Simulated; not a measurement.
Timings for In2N2: PBE, CCSD(T) and more

In2N2 has 4 atoms, and is taken here with a charge of −1 and with spin multiplicity 2. A run at the CCSD(T)/def2-SVPD level (104 basis functions) took 18 s, on 4 threads of an Intel Xeon 6975P-C (Granite Rapids), building on an earlier run. Every run below took under a minute.

Neighbour distances: In–N 2.39 to 2.40 Å, N–N 1.21 Å. Single points, computed with an electronic-structure code. Settings: unrestricted; no search from other starts; core potential. Each one ran with 4 threads of an Intel Xeon 6975P-C (Granite Rapids).

Method     Basis                       Energy (hartree)  Correlation energy (hartree)  Wall time  Notes
BLYP-D4    def2-TZVPD (186 functions)  −489.77261        –                             2.7 s      started from an earlier run
PBE-D4     def2-TZVPD (186 functions)  −489.74308        –                             2.1 s      started from an earlier run
r²SCAN-D4  def2-TZVPD (186 functions)  −489.92361        –                             8.0 s      started from an earlier run
PBE0-D4    def2-TZVPD (186 functions)  −489.71206        –                             6.5 s      started from an earlier run
PBE-QIDH   def2-SVPD (104 functions)   −488.96020        –                             1.6 s      10 frozen orbitals
MP2        def2-TZVPD (186 functions)  −488.27929        −0.91073                      6.0 s      10 frozen orbitals; started from an earlier run
RPA@PBE    def2-TZVPD (186 functions)  −488.65707        −1.38326                      5.5 s      10 frozen orbitals; started from an earlier run
CCSD(T)    def2-SVPD (104 functions)   −487.76032        −0.52969                      18 s       10 frozen orbitals; started from an earlier run

No ratio to PBE-D4/def2-TZVPD is drawn for the higher levels, because of different settings or a start from an earlier run. The highest filled level lies above zero in at least one run, where the extra charge is then held only by the finite basis. ⟨S²⟩ of the unrestricted determinant reaches 1.69, against 0.75 for a pure spin state. The T1 diagnostic reaches 0.046, so coupled cluster is less dependable here than usual.

The CCSD(T)/def2-SVPD run was launched with:
    dft run in.yaml --threads 4 --pin off --events-out ev --progress --plain --max-ram 4787MiB

Times are wall-clock times, each measured once on a host shared with other jobs, which makes it rough. The program was a development build of December 2026, and later builds may differ in speed. The results hold for the settings shown, and need not be converged.
